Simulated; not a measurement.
# How long does CCSD(T) take for CH5NOSi?

CH5NOSi (SMILES CN[Si]O) has 9 atoms, and is taken here as neutral and with spin multiplicity 1. A run at the CCSD(T)/def2-SVP level (85 basis functions) needed 3.3 s, on 2 threads of an Arm Neoverse V2. Every run below took under ten seconds.

Neighbour distances include: Si–O 1.68 Å, Si–N 1.73 Å, C–N 1.44 Å, O–H 0.96 Å. Single points, computed with an electronic-structure code. Hardware for each run: 2 threads of an Arm Neoverse V2.
- MP2 (def2-TZVPP, 205 functions; 8 frozen orbitals): 3.3 s; energy −459.88070 hartree, correlation energy −0.73260 hartree
- CCSD(T) (def2-SVP, 85 functions; 8 frozen orbitals): 3.3 s; energy −459.47342 hartree, correlation energy −0.63910 hartree

No cost ratio is given, since the runs differ in settings.

Another geometry was used too. Neighbour distances include: Si–O 1.63 Å, Si–N 1.72 Å, C–N 1.44 Å, O–H 0.96 Å. Single point, run with an electronic-structure code. Settings: def2-SVP (85 functions); no search from other starts. r²SCAN-D4 took 1.9 s on 2 threads of an Arm Neoverse V2. Result: energy −460.26962 hartree, HOMO–LUMO gap 4.58 eV.

The CCSD(T)/def2-SVP run was launched with `dft run input.yaml --threads 2 --pin off --max-ram 5220MiB --events-out events.jsonl --progress --plain --runs-dir runs`.

Times are wall-clock times, each measured once on a shared host, where other jobs can slow it. The times of the program are those of a development build of December 2026. Unless noted, its times include a search for a lower state from other starts. The results hold for the settings shown, and need not be converged.
